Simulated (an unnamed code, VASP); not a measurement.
The cost of calculations on NaSi15C16

The system is a supercell of composition NaSi15C16 with a charge of +1 per cell. A run at the HSE06 level (32 atoms, 1×1×1 shifted k mesh) needed 3.8 min in VASP, with 1 MPI rank on an Intel Xeon.

Cell: 32 atoms, edges of 6.188, 6.188 and 10.129 Å, angles of 90°, 90° and 120°, 10.50 Å³ per atom. Single points with forces and stress, run with VASP 6.6.1. Settings: no spin polarisation.

Method  Basis                       k mesh         Largest force (eV/Å)  Wall time  Hardware                      Notes
PBE     PAW (C, Na_pv, Si), 520 eV  1×1×1          1.603                 45 s       1 MPI rank, AMD EPYC (Zen 5)
r²SCAN  PAW (C, Na_pv, Si), 580 eV  1×1×1 shifted  0.236                 3.4 min    1 MPI rank, Intel Xeon        symmetry off
HSE06   PAW (C, Na_pv, Si), 520 eV  1×1×1 shifted  0.267                 3.8 min    1 MPI rank, Intel Xeon        PRECFOCK = Fast; symmetry off

No ratio to PBE is drawn for r²SCAN or HSE06, since the runs differ in hardware and settings. The times of r²SCAN and HSE06 include a first step with PBE, which took 66 s and 61 s.

Another structure of this composition: 32 atoms, edges of 7.586 Å, angles of 109.5°, 10.50 Å³ per atom. Single points with forces, run with the unnamed code. Settings: a 1×1×1 shifted k mesh; no spin polarisation. Each run used one NVIDIA H100 GPU and 2 threads of an AMD EPYC 7R13 (Zen 3).

Method  Basis                         Gap (eV)  Largest force (eV/Å)
PBE     PAW (an earlier set), 550 eV  none      0.009
r²SCAN  PAW (an earlier set), 500 eV  none      0.051

Each step of the HSE06 run was launched with:
    mpirun -np 1 vasp_std > vasp.out

Times are wall-clock times, each measured once on a host shared with other jobs, which makes it rough. The 1×1×1 mesh is coarse, and a denser one would cost more. Results belong to these settings; their convergence is not shown here.
